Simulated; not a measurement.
# The cost of calculations on C4H9BF2S

C4H9BF2S (SMILES CC(C)(CS)B(F)F) has 17 atoms, and is taken here as neutral and with spin multiplicity 1. A run at the CCSD(T)/def2-SVP level (161 basis functions) finished in 65 s, on 4 threads of an Arm Neoverse V1. Every run below took under five minutes.

Neighbour distances include: C–S 1.84 Å, B–F 1.33 Å, C–C 1.54 to 1.55 Å, B–C 1.59 Å. Single points, run with an electronic-structure code. Hardware for each run: 4 threads of an Arm Neoverse V1.
- MP2 (def2-TZVPP, 385 functions; 12 frozen orbitals): 14 s; energy −779.57897 hartree, correlation energy −1.46908 hartree
- CCSD(T) (def2-SVP, 161 functions; 12 frozen orbitals): 65 s; energy −778.78812 hartree, correlation energy −1.26240 hartree

No ratio is drawn from the two times, since the runs differ in settings.

Another geometry was used too. Neighbour distances include: C–S 1.83 Å, B–F 1.32 Å, C–C 1.54 to 1.55 Å, B–C 1.60 Å. Single point, computed with an electronic-structure code. Settings: def2-SVP (161 functions); no search from other starts. r²SCAN-D4 took 2.6 s on 4 threads of an Arm Neoverse V1. Result: energy −780.06949 hartree.

The CCSD(T)/def2-SVP run was launched with `dft run input.yaml --threads 4 --pin off --max-ram 7830MiB --events-out events.jsonl --progress --plain --runs-dir runs`.

Times are wall-clock times, each measured once on a host shared with other jobs, which makes it rough. The program was a development build of December 2026, and later builds may differ in speed. Unless noted, its times include a search for a lower state from other starts. The results hold for the settings shown, and need not be converged.
